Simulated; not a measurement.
# What LDA and CCSD(T) cost for CH4BrSn

CH4BrSn (SMILES [CH3][SnH][Br]) has 7 atoms, and is taken here as neutral and with spin multiplicity 2. A run at the CCSD(T)/def2-TZVPP level (185 basis functions) took 7.5 s, on one NVIDIA H100 GPU and 2 threads of an AMD EPYC 7R13 (Zen 3). Every run below took under a minute.

Neighbour distances: Sn–Br 2.51 Å, Sn–C 2.15 Å, Sn–H 1.73 Å, C–H 1.09 Å. Single points, computed with an electronic-structure code. Settings: unrestricted; core potential.

| Method | Basis | Energy (hartree) | Correlation energy (hartree) | Dipole (D) | Wall time | Hardware | Notes |
| --- | --- | --- | --- | --- | --- | --- | --- |
| LDA | def2-TZVPP (185 functions) | −2824.70517 | – | – | 1.9 s | 2 threads, AMD EPYC 7R13 (Zen 3) |  |
| BLYP-D4 | def2-TZVPP (185 functions) | −2828.95769 | – | – | 3.4 s | 2 threads, AMD EPYC 7R13 (Zen 3) |  |
| B97M-V | def2-TZVPP (185 functions) | −2828.53930 | – | – | 16 s | 2 threads, AMD EPYC 7R13 (Zen 3) |  |
| r²SCAN-D4 | def2-TZVPP (185 functions) | −2829.04457 | – | 2.86 | 9.0 s | 2 threads, AMD EPYC 7R13 (Zen 3) | also forces |
| CAM-B3LYP-D4 | def2-TZVPP (185 functions) | −2829.08854 | – | – | 8.0 s | 2 threads, AMD EPYC 7R13 (Zen 3) |  |
| HSE06-D4 | def2-TZVPP (185 functions) | −2828.66324 | – | – | 6.5 s | 2 threads, AMD EPYC 7R13 (Zen 3) |  |
| PBE0-D4 | def2-TZVPP (185 functions) | −2828.66319 | – | – | 6.0 s | 2 threads, AMD EPYC 7R13 (Zen 3) |  |
| B2PLYP | def2-TZVPP (185 functions) | −2828.36641 | – | – | 9.5 s | 2 threads, AMD EPYC 7R13 (Zen 3) | 14 frozen orbitals |
| MP2 | def2-QZVPP (348 functions) | −2827.36488 | −1.30235 | – | 11 s | 1 × NVIDIA H100 + 2 threads, AMD EPYC 7R13 (Zen 3) | 14 frozen orbitals |
| RPA@PBE | def2-TZVPP (185 functions) | −2827.12686 | −1.16694 | – | 9.5 s | 2 threads, AMD EPYC 7R13 (Zen 3) | 14 frozen orbitals |
| CCSD(T) | def2-TZVPP (185 functions) | −2826.81528 | −0.80610 | – | 7.5 s | 1 × NVIDIA H100 + 2 threads, AMD EPYC 7R13 (Zen 3) | 14 frozen orbitals |

No ratio to LDA/def2-TZVPP is drawn for the higher levels, because of different hardware or settings or searches for a lower state.

The CCSD(T)/def2-TZVPP run was launched with `dft run in.yaml --threads 2 --pin off --events-out ev --progress --plain --max-ram 32768MiB --backend cuda --devices 0, --max-vram 18GiB`.

Each time is the wall time of a single run on a host shared with other jobs, which makes it rough. Other jobs may have used the GPU too. The program was a development build of December 2026, and later builds may differ in speed. Unless noted, its times include a search for a lower state from other starts. Results belong to these settings; their convergence is not shown here.
